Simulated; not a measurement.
# How long does MP2 take for Ti2Si2?

Ti2Si2 has 4 atoms, and is taken here as neutral and with spin multiplicity 1. A run at the MP2/def2-TZVP level (164 basis functions) took 20 s, on 4 threads of an Arm Neoverse V2, building on an earlier run.

Neighbour distances: Ti–Ti 2.08 Å, Ti–Si 2.56 Å, Si–Si 2.25 Å. Single points, computed with an electronic-structure code. Settings: no search from other starts. Each one ran with 4 threads of an Arm Neoverse V2.

| Method | Basis | Energy (hartree) | Correlation energy (hartree) | HOMO–LUMO gap (eV) | Dipole (D) | Wall time | Notes |
| --- | --- | --- | --- | --- | --- | --- | --- |
| PBE-D4 | def2-TZVP (164 functions) | −2277.09940 | – | – | – | 2.1 s | started from an earlier run |
| r²SCAN-D4 | def2-TZVP (164 functions) | −2277.67604 | – | 0.34 | 4.13 | 6.5 s | started from an earlier run; also forces |
| HF | 6-31G (80 functions) | −2274.17046 | – | 6.59 | – | 1.9 s |  |
| B3LYP-D4 | 6-31G (80 functions) | −2277.61501 | – | 1.97 | – | 1.9 s |  |
| CAM-B3LYP-D4 | def2-TZVP (164 functions) | −2277.79689 | – | 4.69 | – | 11 s | started from an earlier run |
| PBE0-D4 | def2-TZVP (164 functions) | −2277.12943 | – | 2.33 | – | 6.0 s | started from an earlier run |
| PBE-QIDH | def2-TZVP (164 functions) | −2276.72353 | – | – | – | 20 s | 20 frozen orbitals; started from an earlier run |
| MP2 | def2-TZVP (164 functions) | −2275.39327 | −0.98360 | – | – | 20 s | 20 frozen orbitals; started from an earlier run |

At the same numerical settings on the same kind of machine, B3LYP-D4/6-31G took about as long as HF/6-31G. No ratio to HF/6-31G is drawn for the other higher levels, since the runs differ in settings.

The MP2/def2-TZVP run was launched with `dft run in.yaml --threads 4 --pin off --events-out ev --progress --plain --max-ram 4787MiB`.

Each time is the wall time of a single run on a shared host, where other jobs can slow it. The times of the program are those of a development build of December 2026. The results hold for the settings shown, and need not be converged.
